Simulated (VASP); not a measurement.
The cost of calculations on Zr2Cu

The system is a crystal of composition Zr2Cu. A run at the r²SCAN level (6 atoms, 7×7×4 k mesh) took 70 min in VASP, with 1 MPI rank on an Intel Xeon.

Cell: 6 atoms, space group C2/m, edges of 7.225, 7.225 and 5.735 Å, angles of 88.4°, 100.5° and 151.3°, 22.60 Å³ per atom. Single points with forces and stress, run with VASP 6.6.1. Settings: a 7×7×4 k mesh; no spin polarisation.

Method  Basis                    Gap (eV)  Pressure (GPa)  Largest force (eV/Å)  Wall time  Hardware                      Notes
PBE     PAW (Cu, Zr_sv), 600 eV  none      −10.8           0.618                 24 min     1 MPI rank, AMD EPYC (Zen 5)  also fields on a grid
r²SCAN  PAW (Cu, Zr_sv), 660 eV  none      −12.1           0.601                 70 min     1 MPI rank, Intel Xeon

No ratio is drawn from the two times, since the runs differ in hardware and settings. The forces show that the atoms are well away from equilibrium. The time of r²SCAN includes a first step with PBE, which took 21 min.

Each step of the r²SCAN run was launched with:
    mpirun -np 1 vasp_std > vasp.out

Each time is the wall time of a single run on a shared host, where other jobs can slow it. Results belong to these settings; their convergence is not shown here.
